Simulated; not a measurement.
# The cost of calculations on CH3STe

CH3STe has 6 atoms, and is taken here with a charge of +1 and with spin multiplicity 1. A run at the CCSD(T)/def2-TZVPP level (165 basis functions) needed 65 s, on 2 threads of an Arm Neoverse V1. Every run below took under five minutes.

Neighbour distances include: Te–S 2.37 Å, C–Te 2.08 Å, Te–H 1.66 Å, S–H 1.35 Å. Single points, run with an electronic-structure code. Settings: def2-TZVPP (165 functions); core potential. Hardware for each run: 2 threads of an Arm Neoverse V1.

| Method | Energy (hartree) | Correlation energy (hartree) | HOMO–LUMO gap (eV) | Wall time | Notes |
| --- | --- | --- | --- | --- | --- |
| PBE-D4 | −705.48293 | – | – | 2.6 s |  |
| r²SCAN-D4 | −705.75670 | – | – | 5.5 s |  |
| B3LYP-D4 | −705.82206 | – | – | 3.2 s |  |
| PBE0-D4 | −705.52774 | – | 3.16 | 3.4 s |  |
| ωB97M-V | −705.62794 | – | – | 12 s |  |
| CCSD(T) | −704.56616 | −0.81408 | – | 65 s | 10 frozen orbitals |

With matching settings and hardware, r²SCAN-D4 took about 2.1 times as long as PBE-D4, ωB97M-V about 4.4 times and CCSD(T) about 25 times.

The CCSD(T) run was launched with `dft run in.yaml --threads 2 --pin off --events-out ev --progress --plain --max-ram 4352MiB`.

Each time is the wall time of a single run on a host shared with other jobs, which makes it rough. The times of the program are those of a development build of December 2026. Unless noted, its times include a search for a lower state from other starts. The results hold for the settings shown, and need not be converged.
